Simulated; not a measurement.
Ba3CaO4: results and run times by method

The system is a crystal of composition Ba3CaO4. A run at the r²SCAN level (8 atoms, 6×6×6 k mesh) took 19 s, on 2 threads of an Arm Neoverse V2. Every run below took under a minute.

Cell: 8 atoms, space group I4/mmm, edges of 6.605 Å, angles of 132°, 132° and 70.2°, 19.47 Å³ per atom. Single points with forces, stress and bands on a path, run with an electronic-structure code. Settings: a 6×6×6 k mesh; no spin polarisation. Hardware for each run: 2 threads of an Arm Neoverse V2.

Method  Basis        Gap (eV)  Pressure (GPa)  Largest force (eV/Å)  Wall time
PBE     PAW, 420 eV  2.23      1.3             0.040                 8.7 s
r²SCAN  PAW, 500 eV  2.60      0.0             0.000                 19 s

No cost ratio is given, since the runs differ in settings.

The r²SCAN run was launched with:
    dft run input.yaml --threads 2 --pin off --max-ram 3686MiB --backend cpu --events-out ev --progress --plain --runs-dir out

Times are wall-clock times, each measured once on a host shared with other jobs, which makes it rough. The program was a development build of December 2026, and later builds may differ in speed. Gaps are read on the k mesh, which can miss the band edges. The results hold for the settings shown, and need not be converged.
